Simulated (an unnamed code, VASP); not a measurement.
How long does r²SCAN take for LiBaF3?

The system is a crystal of composition LiBaF3. A relaxation of cell and atoms at the r²SCAN+rVV10 level (10 atoms, 6×6×6 k mesh) took 10 s in the unnamed code, on 4 threads of an Arm Neoverse V2.

Starting cell: 10 atoms, space group Pm-3m, edges of 5.599 Å, angles of 60°, 12.41 Å³ per atom. Relaxation of cell and atoms, computed with the unnamed code. Settings: plane waves to 500 eV with PAW; a 6×6×6 k mesh; no spin polarisation. r²SCAN+rVV10 took 10 s on 4 threads of an Arm Neoverse V2. Result: relaxed volume 12.42 Å³/atom, gap 7.37 eV.

The cell is the same as at the start above. Single point, computed with VASP 6.6.1. Settings: plane waves to 750 eV with PAW (Ba_sv, F, Li_sv); a 4×4×4 k mesh; no spin polarisation; PBEsol. Result: gap 6.54 eV, pressure 0.9 GPa.

The r²SCAN+rVV10 run was launched with:
    dft run input.yaml --threads 4 --pin off --max-ram 4608MiB --backend cpu --events-out ev --progress --plain --runs-dir out

Times are wall-clock times, each measured once on a shared host, where other jobs can slow it. The times of the unnamed code are those of a development build of December 2026. Gaps are read on the k mesh, which can miss the band edges. The results hold for the settings shown, and need not be converged.
